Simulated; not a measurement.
# The cost of calculations on NaNH

NaNH has 3 atoms, and is taken here with a charge of +1 and with spin multiplicity 1. A run at the CCSD(T)/def2-QZVPP level (145 basis functions) took 22 s, on 1 thread of an Arm Neoverse V2. Every run below took under five minutes.

Neighbour distances: Na–N 2.14 Å, N–H 1.03 Å. Single points, computed with an electronic-structure code. Settings: def2-QZVPP (145 functions). Hardware for each run: 1 thread of an Arm Neoverse V2.

| Method | Energy (hartree) | Correlation energy (hartree) | Wall time | Notes |
| --- | --- | --- | --- | --- |
| BLYP | −217.31878 | – | 20 s | unrestricted |
| PBE | −217.14225 | – | 16 s | unrestricted |
| B97M-V | −217.27747 | – | 70 s | unrestricted |
| r²SCAN | −217.27750 | – | 37 s | unrestricted |
| HF | −216.64597 | – | 5.0 s | unrestricted |
| B3LYP | −217.34470 | – | 12 s | unrestricted |
| PBE0 | −217.16534 | – | 11 s | unrestricted |
| ωB97M-V | −217.28729 | – | 42 s | unrestricted |
| B2PLYP | −217.17432 | – | 21 s | 6 frozen orbitals; unrestricted |
| CCSD(T) | −216.77902 | −0.20192 | 22 s | 6 frozen orbitals |

No ratio to PBE is drawn for the higher levels, because of different settings or searches for a lower state. ⟨S²⟩ of the unrestricted determinant reaches 1.01, against 0.00 for a pure spin state.

The CCSD(T) run was launched with `dft run in.yaml --threads 1 --pin off --events-out ev --progress --plain --max-ram 2393MiB`.

Each time is the wall time of a single run on a shared host, where other jobs can slow it. The times of the program are those of a development build of December 2026. Unless noted, its times include a search for a lower state from other starts. The results hold for the settings shown, and need not be converged.
